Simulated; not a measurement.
# Timings for InOClF: LDA, CCSD(T) and more

InOClF (SMILES [O][In]([F])[Cl]) has 4 atoms, and is taken here as neutral and with spin multiplicity 2. A run at the CCSD(T)/def2-QZVPP level (266 basis functions) took 11 s, on one NVIDIA H100 GPU and 2 threads of an AMD EPYC 7R13 (Zen 3).

Neighbour distances: In–Cl 2.29 Å, In–F 1.93 Å, In–O 1.99 Å. Single points, computed with an electronic-structure code. Settings: unrestricted; core potential.

| Method | Basis | Energy (hartree) | Correlation energy (hartree) | Dipole (D) | Wall time | Hardware | Notes |
| --- | --- | --- | --- | --- | --- | --- | --- |
| LDA | def2-TZVPP (154 functions) | −822.51881 | – | – | 6.0 s | 2 threads, AMD EPYC 7R13 (Zen 3) |  |
| BLYP-D4 | def2-TZVPP (154 functions) | −825.45295 | – | – | 12 s | 2 threads, AMD EPYC 7R13 (Zen 3) |  |
| B97M-V | def2-TZVPP (154 functions) | −825.32641 | – | – | 20 s | 2 threads, AMD EPYC 7R13 (Zen 3) |  |
| r²SCAN-D4 | def2-TZVPP (154 functions) | −825.47017 | – | 0.87 | 12 s | 2 threads, AMD EPYC 7R13 (Zen 3) | also forces |
| HSE06-D4 | def2-TZVPP (154 functions) | −825.16152 | – | – | 9.5 s | 2 threads, AMD EPYC 7R13 (Zen 3) |  |
| PBE0-D4 | def2-TZVPP (154 functions) | −825.17762 | – | – | 9.0 s | 2 threads, AMD EPYC 7R13 (Zen 3) |  |
| r²SCAN0-D4 | def2-TZVPP (154 functions) | −825.40551 | – | – | 15 s | 2 threads, AMD EPYC 7R13 (Zen 3) |  |
| B2PLYP | def2-TZVPP (154 functions) | −825.06085 | – | – | 15 s | 2 threads, AMD EPYC 7R13 (Zen 3) | 11 frozen orbitals |
| RPA@PBE | def2-TZVPP (154 functions) | −824.44108 | −1.36895 | – | 18 s | 2 threads, AMD EPYC 7R13 (Zen 3) | 11 frozen orbitals |
| CCSD(T) | def2-TZVPP (154 functions) | −824.08942 | −0.94270 | – | 4.9 s | 1 × NVIDIA H100 + 2 threads, AMD EPYC 7R13 (Zen 3) | 11 frozen orbitals |
| CCSD(T) | def2-QZVPP (266 functions) | −824.34492 | −1.17508 | – | 11 s | 1 × NVIDIA H100 + 2 threads, AMD EPYC 7R13 (Zen 3) | 11 frozen orbitals |

No ratio to LDA/def2-TZVPP is drawn for the higher levels, because of different hardware or settings or searches for a lower state.

The CCSD(T)/def2-QZVPP run was launched with `dft run in.yaml --threads 2 --pin off --events-out ev --progress --plain --max-ram 31744MiB --backend cuda --devices 0, --max-vram 18GiB`.

Times are wall-clock times, each measured once on a host shared with other jobs, which makes it rough. Other jobs may have used the GPU too. The times of the program are those of a development build of December 2026. Unless noted, its times include a search for a lower state from other starts. The results hold for the settings shown, and need not be converged.
